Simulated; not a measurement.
The cost of calculations on Ba7Ti8BO24

The system is a supercell of composition Ba7Ti8BO24 with a charge of −1 per cell. A run at the HSE06 level (40 atoms, 1×1×1 shifted k mesh) needed 2.2 min, on 7 threads of an Arm Neoverse V2. Every run below took under five minutes.

Starting cell: 40 atoms, edges of 7.940 Å, angles of 90°, 12.52 Å³ per atom. Relaxation of the atoms, run with an electronic-structure code. Further output: populations. Settings: plane waves to 420 eV with PAW; a 1×1×1 shifted k mesh; no spin polarisation; symmetry off. PBEsol took 74 s on 7 threads of an Arm Neoverse V2. Result: gap 0.16 eV.

Cell: 40 atoms, edges of 7.940 Å, angles of 90°, 12.52 Å³ per atom. Its atoms' positions may differ from those above. Single point with forces, populations and analysis of states, computed with an electronic-structure code. Settings: plane waves to 420 eV with PAW; a 1×1×1 shifted k mesh; no spin polarisation; symmetry off. HSE06 took 2.2 min on 7 threads of an Arm Neoverse V2. Result: gap 0.72 eV, largest force 0.599 eV/Å.

At one k point in this cell, the results of HSE06 may be off. The forces show that the atoms are well away from equilibrium.

The HSE06 run was launched with:
    dft run in.yaml --threads 7 --pin off --max-ram 13300MiB --runs-dir r --events-out ev --progress --plain

Each time is the wall time of a single run on a shared host, where other jobs can slow it. The program was a development build of December 2026, and later builds may differ in speed. Gaps lie between the cell's highest filled and lowest empty level on the k mesh. The 1×1×1 mesh is coarse, and a denser one would cost more. Results belong to these settings; their convergence is not shown here.
